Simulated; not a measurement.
# BSi2NH8O2 at 2 levels of theory: results, times and hardware

BSi2NH8O2 (SMILES BO[SiH2]O[SiH2]N) has 14 atoms, and is taken here as neutral and with spin multiplicity 1. A run at the r²SCAN-D4/def2-SVP level (132 basis functions) took 2.5 s, on 2 threads of an Arm Neoverse V2.

Neighbour distances include: Si–O 1.61 to 1.63 Å, Si–N 1.72 Å, B–O 1.31 Å, Si–H 1.46 to 1.47 Å. Single points, run with an electronic-structure code. Hardware for each run: 2 threads of an Arm Neoverse V2.
- r²SCAN-D4 (def2-SVP, 132 functions; no search from other starts): 2.5 s; energy −813.47490 hartree, HOMO–LUMO gap 5.04 eV
- HF (STO-3G, 46 functions): 0.20 s; energy −801.79290 hartree

No ratio is drawn from the two times, since the runs differ in settings.

The r²SCAN-D4/def2-SVP run was launched with `dft run input.yaml --threads 2 --pin off --max-ram 6090MiB --events-out events.jsonl --progress --plain --runs-dir runs`.

Times are wall-clock times, each measured once on a host shared with other jobs, which makes it rough. The program was a development build of December 2026, and later builds may differ in speed. Unless noted, its times include a search for a lower state from other starts. The results hold for the settings shown, and need not be converged.
